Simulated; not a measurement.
# How long does r²SCAN take for C2H5BGa?

C2H5BGa (SMILES B[CH][CH2][Ga]) has 9 atoms, and is taken here as neutral and with spin multiplicity 2. A run at the r²SCAN-D4/def2-SVP level (99 basis functions) finished in 3.3 s, on 2 threads of an Arm Neoverse V2.

Neighbour distances include: Ga–C 2.34 Å, C–C 1.42 Å, B–C 1.51 Å, C–H 1.09 Å. Single points, computed with an electronic-structure code. Settings: unrestricted. Hardware for each run: 2 threads of an Arm Neoverse V2.

| Method | Basis | Energy (hartree) | Wall time | Notes |
| --- | --- | --- | --- | --- |
| r²SCAN-D4 | def2-SVP (99 functions) | −2028.46441 | 3.3 s | no search from other starts |
| HF | STO-3G (38 functions) | −2002.99286 | 4.2 s |  |

No cost ratio is given, since the runs differ in settings. ⟨S²⟩ of the unrestricted determinant reaches 1.16, against 0.75 for a pure spin state.

The r²SCAN-D4/def2-SVP run was launched with `dft run input.yaml --threads 2 --pin off --max-ram 4350MiB --events-out events.jsonl --progress --plain --runs-dir runs`.

Times are wall-clock times, each measured once on a shared host, where other jobs can slow it. The times of the program are those of a development build of December 2026. Unless noted, its times include a search for a lower state from other starts. Results belong to these settings; their convergence is not shown here.
